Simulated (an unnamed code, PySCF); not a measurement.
# What CCSD(T) cost for C5H10

C5H10 (SMILES CC=CCC) has 15 atoms, and is taken here as neutral and with spin multiplicity 1. A run at the CCSD(T)/def2-TZVPP level (295 basis functions) needed 6.7 min in the unnamed code, on 4 threads of an Intel Xeon Platinum 8175M (Skylake).

Neighbour distances: C–C 1.33 to 1.53 Å, C–H 1.09 to 1.10 Å. Single points, run with the unnamed code. Each one ran with 4 threads of an Intel Xeon Platinum 8175M (Skylake).

| Method | Basis | Energy (hartree) | Correlation energy (hartree) | HOMO–LUMO gap (eV) | Dipole (D) | Wall time | Notes |
| --- | --- | --- | --- | --- | --- | --- | --- |
| LDA | def2-TZVPP (295 functions) | −194.72666 | – | 5.40 | – | 6.0 s |  |
| revPBE-D4 | def2-TZVPP (295 functions) | −196.57784 | – | 5.49 | – | 2.8 s |  |
| B97M-V | def2-TZVPP (295 functions) | −196.61330 | – | 5.96 | – | 9.0 s |  |
| r²SCAN-D4 | def2-TZVPP (295 functions) | −196.48050 | – | 5.91 | 0.31 | 5.5 s | also forces |
| CAM-B3LYP-D4 | def2-TZVPP (295 functions) | −196.49639 | – | 10.00 | – | 4.6 s |  |
| HSE06-D4 | def2-TZVPP (295 functions) | −196.35346 | – | 6.81 | – | 4.3 s |  |
| PBE0-D4 | def2-TZVPP (295 functions) | −196.36675 | – | 7.59 | – | 3.4 s |  |
| B2PLYP | def2-TZVPP (295 functions) | −196.41446 | – | – | – | 7.0 s | 5 frozen orbitals |
| MP2 | def2-QZVPP (585 functions) | −196.13738 | −0.91045 | – | – | 34 s | 5 frozen orbitals |
| RPA@PBE | def2-TZVPP (295 functions) | −196.61902 | −1.44718 | – | – | 6.5 s | 5 frozen orbitals |
| CCSD(T) | def2-TZVPP (295 functions) | −196.16601 | −0.94827 | – | – | 6.7 min | 5 frozen orbitals |

At the same numerical settings on the same kind of machine, B2PLYP/def2-TZVPP took about 2.5 times as long as revPBE-D4/def2-TZVPP, RPA@PBE/def2-TZVPP about 2.4 times and CCSD(T)/def2-TZVPP about 150 times. No ratio to revPBE-D4/def2-TZVPP is drawn for r²SCAN-D4/def2-TZVPP or MP2/def2-QZVPP, since the runs differ in settings.

Another geometry was used too. Neighbour distances: C–C 1.32 to 1.53 Å, C–H 1.08 to 1.10 Å. Single points, run with PySCF 2.14.0. Settings: cc-pVDZ (120 functions). Each run used 1 thread of an Intel Xeon at 2.7 GHz.

| Method | Energy (hartree) | Correlation energy (hartree) | HOMO–LUMO gap (eV) | Dipole (D) | Notes |
| --- | --- | --- | --- | --- | --- |
| PBE | −196.25117 | – | 5.60 | 0.07 |  |
| r²SCAN | −196.41221 | – | 6.02 | 0.06 |  |
| B3LYP | −196.54303 | – | 7.34 | 0.07 |  |
| B2PLYP | −196.29931 | – | – | – | 5 frozen orbitals |
| CCSD(T) | −195.95427 | −0.79401 | – | – | 5 frozen orbitals |

The CCSD(T)/def2-TZVPP run was launched with `dft run in.yaml --threads 4 --pin off --events-out ev --progress --plain --max-ram 10444MiB`.

Each time is the wall time of a single run on a shared host, where other jobs can slow it. The unnamed code was a development build of December 2026, and later builds may differ in speed. Unless noted, its times include a search for a lower state from other starts. The results hold for the settings shown, and need not be converged.
